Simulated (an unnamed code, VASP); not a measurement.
HfN at 7 levels of theory: results, times and hardware

The system is a crystal of composition HfN. A relaxation of cell and atoms at the B3LYP level (2 atoms, 5×5×5 k mesh) finished in 38 s in the unnamed code, on one NVIDIA H100 GPU and 2 threads of an AMD EPYC 7R13 (Zen 3).

Starting cell: 2 atoms, space group Pm-3m, edges of 2.825 Å, angles of 90°, 11.27 Å³ per atom. Relaxations of cell and atoms, run with the unnamed code. Settings: no spin polarisation.

Method   Basis        k mesh  Relaxed volume (Å³/atom)  Gap (eV)  Wall time  Hardware                                            Notes
PBEsol   PAW, 420 eV  9×9×9   10.88                     none      5.1 s      2 threads, Intel Xeon at 2.7 GHz
r²SCAN   PAW, 500 eV  9×9×9   11.03                     none      2.9 s      2 threads, AMD EPYC 9R45 (Zen 5)                    also fields on a grid
HF       PAW, 420 eV  5×5×5   11.36                     none      33 s       1 × NVIDIA H100 + 2 threads, AMD EPYC 7R13 (Zen 3)  also fields on a grid
B3LYP    PAW, 420 eV  5×5×5   11.34                     none      38 s       1 × NVIDIA H100 + 2 threads, AMD EPYC 7R13 (Zen 3)
HSE06    PAW, 420 eV  5×5×5   10.97                     none      57 s       1 × NVIDIA H100 + 2 threads, AMD EPYC 7R13 (Zen 3)
PBEsol0  PAW, 420 eV  5×5×5   10.71                     none      69 s       1 × NVIDIA H100 + 2 threads, AMD EPYC 7R13 (Zen 3)

No ratio to PBEsol is drawn for the higher levels, since the runs differ in hardware and settings.

The cell is the same as at the start above. Single points, computed with VASP 6.6.1. Settings: plane waves to 520 eV with PAW (Hf_pv, N); no spin polarisation.

Method  k mesh  Gap (eV)  Pressure (GPa)  Hardware
LDA     9×9×9   none      −16.6           1 MPI rank, AMD EPYC 9R45 (Zen 5)
r²SCAN  9×9×9   none      −7.9            1 MPI rank, AMD EPYC 9R45 (Zen 5)
HF      5×5×5   none      −7.4            1 MPI rank, Intel Xeon Platinum 8259CL (Cascade Lake)
HSE06   5×5×5   none      −11.1           1 MPI rank, AMD EPYC 7R43 (Zen 3)

Each step of the HSE06 (VASP) run was launched with:
    mpirun -np 1 vasp_std > vasp.out

Each time is the wall time of a single run on a shared host, where other jobs can slow it. Other jobs may have used the GPU too. The unnamed code was a development build of December 2026, and later builds may differ in speed. The results hold for the settings shown, and need not be converged.
